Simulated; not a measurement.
# What PBE and PBE0 cost for Cu3F4

Cu3F4 has 7 atoms, and is taken here with a charge of −1 and with spin multiplicity 1. A run at the PBE0-D4/def2-TZVPD level (304 basis functions) needed 14 s, on 4 threads of an Arm Neoverse V2.

Neighbour distances: Cu–Cu 2.49 to 2.52 Å, Cu–F 1.89 to 2.32 Å. Single points, computed with an electronic-structure code. Settings: def2-TZVPD (304 functions); no search from other starts. Each one ran with 4 threads of an Arm Neoverse V2.

| Method | Energy (hartree) | HOMO–LUMO gap (eV) | Wall time | Notes |
| --- | --- | --- | --- | --- |
| PBE-D4 | −5320.29323 | 1.49 | 6.0 s | started from an earlier run |
| r²SCAN-D4 | −5321.20165 | 1.84 | 14 s | started from an earlier run |
| PBE0-D4 | −5320.26373 | 3.94 | 14 s |  |

No ratio to PBE-D4 is drawn for r²SCAN-D4 or PBE0-D4, because of different settings or a start from an earlier run. The highest filled level lies above zero in at least one run, where the extra charge is then held only by the finite basis.

The PBE0-D4 run was launched with `dft run in.yaml --threads 4 --pin off --events-out ev --progress --plain --max-ram 4787MiB`.

Times are wall-clock times, each measured once on a shared host, where other jobs can slow it. The program was a development build of December 2026, and later builds may differ in speed. Results belong to these settings; their convergence is not shown here.
